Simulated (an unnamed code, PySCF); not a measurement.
C4H10OP2: results and run times by method

C4H10OP2 (SMILES O=[PH]1CCPCC1) has 17 atoms, and is taken here as neutral and with spin multiplicity 1. A run at the CCSD(T)/def2-SVP level (156 basis functions) took 30 s in the unnamed code, on 4 threads of an Arm Neoverse V2.

Neighbour distances include: P–O 1.49 Å, C–P 1.83 to 1.88 Å, C–C 1.52 to 1.53 Å, P–H 1.43 Å. Single points, run with the unnamed code. Hardware for each run: 4 threads of an Arm Neoverse V2.

Method   Basis                       Energy (hartree)  Correlation energy (hartree)  Wall time  Notes
MP2      def2-TZVPP (379 functions)  −915.00877        −1.23605                      9.9 s      15 frozen orbitals
CCSD(T)  def2-SVP (156 functions)    −914.34663        −1.10092                      30 s       15 frozen orbitals

No ratio is drawn from the two times, since the runs differ in settings.

Another geometry was used too. Neighbour distances include: P–O 1.46 Å, C–P 1.83 to 1.86 Å, C–C 1.53 Å, P–H 1.40 Å. NMR calculation with field gradients, run with PySCF 2.14.0 (with in-house routines). Settings: pcSseg-1 (183 functions); density fitting; PBE0. Result: mean C shielding 163.3 ppm, mean H shielding 28.98 ppm, HOMO–LUMO gap 7.63 eV.

Another geometry was used too. Neighbour distances include: P–O 1.46 Å, C–P 1.83 to 1.87 Å, C–C 1.52 Å, P–H 1.40 Å. Single point, computed with the unnamed code. Settings: def2-SVP (156 functions); no search from other starts. r²SCAN-D4 took 2.0 s on 4 threads of an Arm Neoverse V2. Result: energy −915.81301 hartree.

The CCSD(T)/def2-SVP run was launched with:
    dft run input.yaml --threads 4 --pin off --max-ram 7830MiB --events-out events.jsonl --progress --plain --runs-dir runs

Times are wall-clock times, each measured once on a shared host, where other jobs can slow it. The times of the unnamed code are those of a development build of December 2026. Unless noted, its times include a search for a lower state from other starts. The results hold for the settings shown, and need not be converged.
